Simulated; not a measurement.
# Be32S32F at 2 levels of theory: results, times and hardware

The system is a supercell of composition Be32S32F with a charge of −1 per cell. A run at the HSE06 level (65 atoms, 1×1×1 shifted k mesh) took 9.0 s, on one NVIDIA GB200 GPU and 8 threads of an Arm Neoverse V2.

Cell: 65 atoms, edges of 9.676 Å, angles of 90°, 13.94 Å³ per atom. Single point with forces, populations and analysis of states, run with an electronic-structure code. Settings: plane waves to 420 eV with PAW; a 1×1×1 shifted k mesh; no spin polarisation; symmetry off. HSE06 took 9.0 s on one NVIDIA GB200 GPU and 8 threads of an Arm Neoverse V2. Result: gap 4.84 eV, largest force 0.165 eV/Å.

Starting cell: 65 atoms, edges of 9.676 Å, angles of 90°, 13.94 Å³ per atom. Its atoms' positions may differ from those above. Relaxation of the atoms, computed with an electronic-structure code. Further output: populations. Settings: plane waves to 420 eV with PAW; a 1×1×1 shifted k mesh; no spin polarisation; symmetry off. PBEsol took 6.2 s on one NVIDIA GB200 GPU and 8 threads of an Arm Neoverse V2. Result: gap 3.67 eV.

The HSE06 run was launched with `dft run in.yaml --threads 8 --pin off --max-ram 118750MiB --runs-dir r --events-out ev --progress --plain --backend cuda --devices 0, --max-vram 170GiB`.

Each time is the wall time of a single run on a host shared with other jobs, which makes it rough. Other jobs may have used the GPU too. The times of the program are those of a development build of December 2026. Gaps lie between the cell's highest filled and lowest empty level on the k mesh. Results belong to these settings; their convergence is not shown here.
